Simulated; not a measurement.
# Timings for C4Sc: PBE, CCSD(T) and more

C4Sc has 5 atoms, and is taken here as neutral and with spin multiplicity 2. A run at the CCSD(T)/def2-TZVPP level (188 basis functions) needed 74 s, on 4 threads of an Intel Xeon 6975P-C (Granite Rapids), building on an earlier run.

Neighbour distances: Sc–C 2.04 to 2.31 Å, C–C 1.27 Å. Single points, computed with an electronic-structure code. Settings: unrestricted; no search from other starts; started from an earlier run. Hardware for each run: 4 threads of an Intel Xeon 6975P-C (Granite Rapids).
- BLYP-D4 (def2-TZVP, 169 functions): 1.9 s; energy −912.89835 hartree
- PBE-D4 (def2-TZVP, 169 functions; also forces): 2.0 s; energy −912.49559 hartree, dipole 4.08 D
- r²SCAN-D4 (def2-TZVP, 169 functions): 3.6 s; energy −912.77923 hartree
- PBE0-D4 (def2-TZVP, 169 functions): 2.9 s; energy −912.51252 hartree
- r²SCAN0-D4 (def2-TZVP, 169 functions): 5.0 s; energy −912.72981 hartree
- CCSD(T) (def2-TZVPP, 188 functions; 9 frozen orbitals): 74 s; energy −911.95249 hartree, correlation energy −0.92599 hartree

No ratio to PBE-D4/def2-TZVP is drawn for the higher levels, since the runs differ in settings. ⟨S²⟩ of the unrestricted determinant reaches 1.05, against 0.75 for a pure spin state. The T1 diagnostic reaches 0.060, so coupled cluster is less dependable here than usual.

The CCSD(T)/def2-TZVPP run was launched with `dft run in.yaml --threads 4 --pin off --events-out ev --progress --plain --max-ram 8704MiB`.

Times are wall-clock times, each measured once on a shared host, where other jobs can slow it. The program was a development build of December 2026, and later builds may differ in speed. The results hold for the settings shown, and need not be converged.
